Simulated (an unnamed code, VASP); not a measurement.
# K2ZnS2: results and run times by method

The system is a crystal of composition K2ZnS2. A relaxation of cell and atoms at the r²SCAN+rVV10 level (5 atoms, 8×8×8 k mesh) took 2.9 min in the unnamed code, on 2 threads of an Intel Xeon Platinum 8375C (Ice Lake).

Starting cell: 5 atoms, space group I4/mmm, edges of 10.453 Å, angles of 159.7°, 159.7° and 28.9°, 27.53 Å³ per atom. Relaxation of cell and atoms, run with the unnamed code. Settings: plane waves to 500 eV with PAW; an 8×8×8 k mesh; no spin polarisation. r²SCAN+rVV10 took 2.9 min on 2 threads of an Intel Xeon Platinum 8375C (Ice Lake). Result: relaxed volume 28.15 Å³/atom, no gap.

Another cell: 10 atoms, edges of 8.380, 8.303 and 16.692 Å, angles of 148.5°, 148.7° and 45°, 31.45 Å³ per atom. Single point with forces and stress, run with VASP 6.6.1. Settings: plane waves to 500 eV with PAW (K_sv, S, Zn); a 4×4×4 k mesh; no spin polarisation; PBEsol. Result: gap 2.19 eV, pressure 0.1 GPa, largest force 0.024 eV/Å.

The r²SCAN+rVV10 run was launched with `dft run input.yaml --threads 2 --pin off --max-ram 2211MiB --backend cpu --events-out ev --progress --plain --runs-dir out`.

Each time is the wall time of a single run on a host shared with other jobs, which makes it rough. The unnamed code was a development build of December 2026, and later builds may differ in speed. Gaps are read on the k mesh, which can miss the band edges. Results belong to these settings; their convergence is not shown here.
